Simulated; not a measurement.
# The cost of calculations on GaBNH2F

GaBNH2F (SMILES B=[N][GaH][F]) has 6 atoms, and is taken here as neutral and with spin multiplicity 1. A run at the r²SCAN-D4/def2-SVP level (84 basis functions) took 4.5 s, on 1 thread of an Intel Xeon at 2.5 GHz (Skylake/Cascade Lake).

Neighbour distances include: Ga–F 1.74 Å, Ga–N 1.82 Å, B–N 1.26 Å, Ga–H 1.52 Å. Single points, computed with an electronic-structure code. Hardware for each run: 1 thread of an Intel Xeon at 2.5 GHz (Skylake/Cascade Lake).

| Method | Basis | Energy (hartree) | HOMO–LUMO gap (eV) | Wall time | Notes |
| --- | --- | --- | --- | --- | --- |
| r²SCAN-D4 | def2-SVP (84 functions) | −2105.08088 | 5.73 | 4.5 s | no search from other starts |
| HF | STO-3G (35 functions) | −2078.24095 | – | 1.4 s |  |

No ratio is drawn from the two times, since the runs differ in settings.

The r²SCAN-D4/def2-SVP run was launched with `dft run input.yaml --threads 1 --pin off --max-ram 2610MiB --events-out events.jsonl --progress --plain --runs-dir runs`.

Each time is the wall time of a single run on a host shared with other jobs, which makes it rough. The program was a development build of December 2026, and later builds may differ in speed. Unless noted, its times include a search for a lower state from other starts. Results belong to these settings; their convergence is not shown here.
